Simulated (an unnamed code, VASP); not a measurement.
# How long does HSE06 take for KTaO3?

The system is an interface cell of composition KTaO3. A run at the HSE06 level (5 atoms, 4×4×2 k mesh) finished in 10 s in the unnamed code, on one NVIDIA H100 GPU and 2 threads of an AMD EPYC 7R13 (Zen 3).

Cell: 5 atoms, edges of 3.985 Å, angles of 90°. Single points with forces, populations and analysis of states, computed with the unnamed code. Settings: a 4×4×2 k mesh; no spin polarisation. Hardware for each run: one NVIDIA H100 GPU and 2 threads of an AMD EPYC 7R13 (Zen 3).

| Method | Basis | Gap (eV) | Wall time |
| --- | --- | --- | --- |
| r²SCAN | PAW, 500 eV | 2.49 | 3.9 s |
| HSE06 | PAW, 420 eV | 3.43 | 10 s |

No cost ratio is given, since the runs differ in settings.

The cell is the same as above. Single point with forces and stress, computed with VASP 6.6.1. Settings: plane waves to 520 eV with PAW (K_sv, O, Ta_pv); a 5×5×4 k mesh; no spin polarisation. PBEsol result: gap 2.14 eV.

The HSE06 run was launched with `dft run in.yaml --threads 2 --pin off --max-ram 30400MiB --runs-dir r --events-out ev --progress --plain --backend cuda --devices 0, --max-vram 18GiB`.

Times are wall-clock times, each measured once on a shared host, where other jobs can slow it. Other jobs may have used the GPU too. The times of the unnamed code are those of a development build of December 2026. Gaps lie between the cell's highest filled and lowest empty level on the k mesh. The 4×4×2 mesh is coarse, and a denser one would cost more. Results belong to these settings; their convergence is not shown here.
